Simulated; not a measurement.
# Timings for TiZn16Sn15P32: PBEsol and HSE06

The system is a supercell of composition TiZn16Sn15P32. A run at the HSE06 level (64 atoms, 1×1×1 shifted k mesh) needed 29 s, on one NVIDIA GB200 GPU and 8 threads of an Arm Neoverse V2. Every run below took under a minute.

Cell: 64 atoms, edges of 11.244, 11.244 and 11.281 Å, angles of 90°, 22.28 Å³ per atom. Single point with forces, populations and analysis of states, computed with an electronic-structure code. Settings: plane waves to 420 eV with PAW; a 1×1×1 shifted k mesh; no spin polarisation; symmetry off. HSE06 took 29 s on one NVIDIA GB200 GPU and 8 threads of an Arm Neoverse V2. Result: gap 1.80 eV, largest force 0.392 eV/Å.

Starting cell: 64 atoms, edges of 11.244, 11.244 and 11.281 Å, angles of 90°, 22.28 Å³ per atom. Its atoms' positions may differ from those above. Relaxation of the atoms, computed with an electronic-structure code. Further output: populations. Settings: plane waves to 420 eV with PAW; a 1×1×1 shifted k mesh; no spin polarisation; symmetry off. PBEsol took 5.5 s on one NVIDIA GB200 GPU and 8 threads of an Arm Neoverse V2. Result: gap 0.91 eV.

The HSE06 run was launched with `dft run in.yaml --threads 8 --pin off --max-ram 118750MiB --runs-dir r --events-out ev --progress --plain --backend cuda --devices 0, --max-vram 170GiB`.

Each time is the wall time of a single run on a shared host, where other jobs can slow it. Other jobs may have used the GPU too. The times of the program are those of a development build of December 2026. Gaps lie between the cell's highest filled and lowest empty level on the k mesh. The results hold for the settings shown, and need not be converged.
